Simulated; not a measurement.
# How long does CCSDT(Q) take for GeAsH5?

GeAsH5 has 7 atoms, and is taken here as neutral and with spin multiplicity 5, which need not be its ground state. A run at the CCSDT(Q)/cc-pVDZ level (79 basis functions) finished in 15 s, on one NVIDIA H100 GPU and 2 threads of an AMD EPYC 7R13 (Zen 3).

Neighbour distances: Ge–As 2.41 Å, As–H 1.67 to 1.68 Å, Ge–H 1.53 to 1.54 Å. Single points, run with an electronic-structure code. Settings: cc-pVDZ (79 functions); unrestricted.

| Method | Energy (hartree) | Correlation energy (hartree) | Wall time | Hardware | Notes |
| --- | --- | --- | --- | --- | --- |
| PBE | −4314.82851 | – | 9.0 s | 1 thread, AMD EPYC 7R13 (Zen 3) |  |
| r²SCAN | −4315.46995 | – | 9.5 s | 1 thread, AMD EPYC 7R13 (Zen 3) |  |
| HF | −4312.09900 | – | 5.5 s | 1 thread, AMD EPYC 7R13 (Zen 3) |  |
| B3LYP | −4315.57928 | – | 5.5 s | 1 thread, AMD EPYC 7R13 (Zen 3) |  |
| PBE0 | −4314.95198 | – | 5.5 s | 1 thread, AMD EPYC 7R13 (Zen 3) |  |
| ωB97M-V | −4315.21471 | – | 18 s | 1 thread, AMD EPYC 7R13 (Zen 3) |  |
| B2PLYP | −4314.62621 | – | 6.0 s | 1 thread, AMD EPYC 7R13 (Zen 3) | 28 frozen orbitals |
| RPA@PBE | −4312.46933 | −0.41459 | 9.5 s | 1 thread, AMD EPYC 7R13 (Zen 3) | 28 frozen orbitals |
| CCSD(T) | −4312.34470 | −0.24569 | 11 s | 1 thread, AMD EPYC 7R13 (Zen 3) | 28 frozen orbitals |
| CCSDT(Q) | −4312.34649 | −0.24748 | 15 s | 1 × NVIDIA H100 + 2 threads, AMD EPYC 7R13 (Zen 3) | 28 frozen orbitals |

No ratio to PBE is drawn for the higher levels, because of different hardware or searches for a lower state. CCSDT(Q) lies 1.79 millihartree below CCSD(T). A busy host probably lengthened the run of CCSDT(Q).

The CCSDT(Q) run was launched with `dft run in.yaml --threads 2 --pin off --events-out ev --progress --plain --max-ram 24576MiB --backend cuda --devices 0, --max-vram 18GiB`.

Times are wall-clock times, each measured once on a host shared with other jobs, which makes it rough. Other jobs may have used the GPU too. The program was a development build of December 2026, and later builds may differ in speed. Unless noted, its times include a search for a lower state from other starts. The results hold for the settings shown, and need not be converged.
